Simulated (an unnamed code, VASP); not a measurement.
# What PBEsol and HSE06 cost for B11GeN12

The system is a supercell of composition B11GeN12 with a charge of +1 per cell. A run at the HSE06 level (24 atoms, 1×1×1 shifted k mesh) finished in 3.7 min in VASP, with 1 MPI rank on an Intel Xeon Platinum 8481C (Sapphire Rapids).

Cell: 24 atoms, edges of 5.099, 5.099 and 7.649 Å, angles of 60°, 5.86 Å³ per atom. Single points with forces and stress, computed with VASP 6.6.1. Settings: a 1×1×1 shifted k mesh; no spin polarisation; symmetry off.
- PBEsol (plane waves to 520 eV with PAW (B, Ge_d, N)): 27 s with 1 MPI rank on an AMD EPYC (Zen 3); largest force 0.100 eV/Å
- r²SCAN (plane waves to 580 eV with PAW (B, Ge_d, N); also fields on a grid): 3.9 min with 1 MPI rank on an Intel Xeon (Emerald Rapids); largest force 0.398 eV/Å
- HSE06 (plane waves to 520 eV with PAW (B, Ge_d, N); PRECFOCK = Fast): 3.7 min with 1 MPI rank on an Intel Xeon Platinum 8481C (Sapphire Rapids); largest force 0.453 eV/Å

No ratio to PBEsol is drawn for r²SCAN or HSE06, since the runs differ in hardware or settings. The times of r²SCAN and HSE06 include a first step with PBE, which took 54 s and 40 s. A busy host probably lengthened the run of r²SCAN.

The cell is the same as above. Single points with forces, populations and analysis of states, computed with the unnamed code. Settings: a 1×1×1 shifted k mesh; no spin polarisation; symmetry off.
- r²SCAN (plane waves to 500 eV with PAW): gap 5.84 eV, largest force 0.423 eV/Å
- HSE06 (plane waves to 420 eV with PAW): gap 6.80 eV, largest force 0.269 eV/Å

At one k point in this cell, the results of HSE06 may be off.

Each step of the HSE06 (VASP) run was launched with `mpirun -np 1 vasp_std > vasp.out`.

Times are wall-clock times, each measured once on a host shared with other jobs, which makes it rough. The unnamed code was a development build of December 2026. Gaps lie between the cell's highest filled and lowest empty level on the k mesh. The 1×1×1 mesh is coarse, and a denser one would cost more. Results belong to these settings; their convergence is not shown here.
